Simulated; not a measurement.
# LiGeSi2H4F: results and run times by method

LiGeSi2H4F has 9 atoms, and is taken here as neutral and with spin multiplicity 1. A run at the r²SCAN-D4/def2-SVP level (111 basis functions) finished in 6.9 s, on 2 threads of an AMD EPYC (Zen 3). Every run below took under ten seconds.

Neighbour distances include: Ge–Si 2.26 Å, Si–Si 2.28 Å, Si–F 1.73 Å, Li–F 1.78 Å. Single points, run with an electronic-structure code. Hardware for each run: 2 threads of an AMD EPYC (Zen 3).
- r²SCAN-D4 (def2-SVP, 111 functions; no search from other starts): 6.9 s; energy −2765.15215 hartree
- HF (STO-3G, 50 functions): 2.0 s; energy −2730.61783 hartree

No cost ratio is given, since the runs differ in settings.

The r²SCAN-D4/def2-SVP run was launched with `dft run input.yaml --threads 2 --pin off --max-ram 4350MiB --events-out events.jsonl --progress --plain --runs-dir runs`.

Times are wall-clock times, each measured once on a host shared with other jobs, which makes it rough. The program was a development build of December 2026, and later builds may differ in speed. Unless noted, its times include a search for a lower state from other starts. The results hold for the settings shown, and need not be converged.
